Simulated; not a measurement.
# Timings for Sn5GeN2: PBE and r²SCAN

The system is a crystal of composition Sn5GeN2. A run at the r²SCAN level (8 atoms, 8×8×8 k mesh) needed 1.9 min, on 1 thread of an Arm Neoverse V2. Every run below took under five minutes.

Cell: 8 atoms, space group I4/m, edges of 6.280 Å, angles of 102.8°, 102.8° and 123.9°, 22.68 Å³ per atom. Single points with forces and stress, computed with an electronic-structure code. Settings: an 8×8×8 k mesh; no spin polarisation. Each one ran with 1 thread of an Arm Neoverse V2.

| Method | Basis | Gap (eV) | Pressure (GPa) | Largest force (eV/Å) | Wall time | Notes |
| --- | --- | --- | --- | --- | --- | --- |
| PBE | PAW, 420 eV | none | 0.0 | 0.007 | 4.6 min | also bands on a path, DOS, Bader charges and populations |
| r²SCAN | PAW, 500 eV | none | −2.3 | 0.307 | 1.9 min |  |

No cost ratio is given, since the runs differ in settings.

The r²SCAN run was launched with `dft run input.yaml --threads 1 --pin off --max-ram 2560MiB --backend cpu --events-out ev --progress --plain --runs-dir out`.

Each time is the wall time of a single run on a shared host, where other jobs can slow it. The times of the program are those of a development build of December 2026. The results hold for the settings shown, and need not be converged.
